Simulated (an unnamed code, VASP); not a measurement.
FeN at 3 levels of theory: results, times and hardware

The system is a crystal of composition FeN. A run at the HSE06 level (2 atoms, 7×7×7 k mesh) took 87 min in VASP, with 1 MPI rank on an Intel Xeon.

Starting cell: 2 atoms, space group Fm-3m, edges of 2.987 Å, angles of 60°, 9.42 Å³ per atom. Relaxation of cell and atoms, run with VASP 6.6.1. Further output: populations. Settings: plane waves to 660 eV with PAW (Fe, N); a 7×7×7 k mesh; spin-polarised. r²SCAN took 15 min with 1 MPI rank on an Intel Xeon Platinum 8259CL (Cascade Lake). Result: relaxed volume 8.85 Å³/atom, no gap, net moment 3.41 μB.

The time of r²SCAN includes a first relaxation with PBE, which took 55 s.

Another cell: 2 atoms, space group Fm-3m, edges of 2.889 Å, angles of 60°, 8.53 Å³ per atom. Single point with populations and fields on a grid, computed with VASP 6.6.1. Settings: plane waves to 520 eV with PAW (Fe, N); a 7×7×7 k mesh; spin-polarised. HSE06 took 87 min with 1 MPI rank on an Intel Xeon. Result: no gap, pressure 33.8 GPa, net moment 4.56 μB.

The time of HSE06 includes a first step with PBE, which took 11 s.

Starting cell: 4 atoms, space group Fm-3m, edges of 5.185 Å, angles of 33.6°, 9.48 Å³ per atom. Relaxation of cell and atoms, run with the unnamed code. Further output: DOS, Bader charges, populations and fields on a grid. Settings: plane waves to 420 eV with PAW; a 7×7×7 k mesh; spin-polarised; started from an earlier run; PBE+U (U = 4.74 eV on Fe) on 2 threads of an Intel Xeon 6975P-C (Granite Rapids). Result: relaxed volume 10.03 Å³/atom, gap 0.72 eV.

Each step of the HSE06 run was launched with:
    mpirun -np 1 vasp_std > vasp.out

Each time is the wall time of a single run on a host shared with other jobs, which makes it rough. Gaps are read on the k mesh, which can miss the band edges. The results hold for the settings shown, and need not be converged.
